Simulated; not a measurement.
# Timings for Ni26: PBE and r²SCAN

The system is a supercell of composition Ni26. A relaxation of the atoms at the r²SCAN level (26 atoms, 5×5×5 k mesh) finished in 5.3 min, on 8 threads of an Intel Xeon at 2.7 GHz.

Starting cell: 26 atoms, edges of 7.379 Å, angles of 60°, 10.93 Å³ per atom. Relaxation of the atoms, computed with an electronic-structure code. Further output: populations and fields on a grid. Settings: plane waves to 500 eV with PAW; a 5×5×5 k mesh; spin-polarised. r²SCAN took 5.3 min on 8 threads of an Intel Xeon at 2.7 GHz. Result: no gap, net moment 18.30 μB.

Another structure of this composition, at the start: 26 atoms, edges of 7.465 Å, angles of 60°, 11.31 Å³ per atom. Relaxation of the atoms, computed with an electronic-structure code. Further output: populations. Settings: plane waves to 420 eV with PAW; an 8×8×8 k mesh; spin-polarised. PBE took 58 min on 8 threads of an Arm Neoverse N1. Result: no gap, net moment 17.11 μB.

The r²SCAN run was launched with `dft run input.yaml --threads 8 --pin off --max-ram 20480MiB --backend cpu --events-out ev --progress --plain --runs-dir out`.

Times are wall-clock times, each measured once on a shared host, where other jobs can slow it. The program was a development build of December 2026, and later builds may differ in speed. With spin, its times can include a search for a lower state. Some runs may not have reached the lowest state. The results hold for the settings shown, and need not be converged.
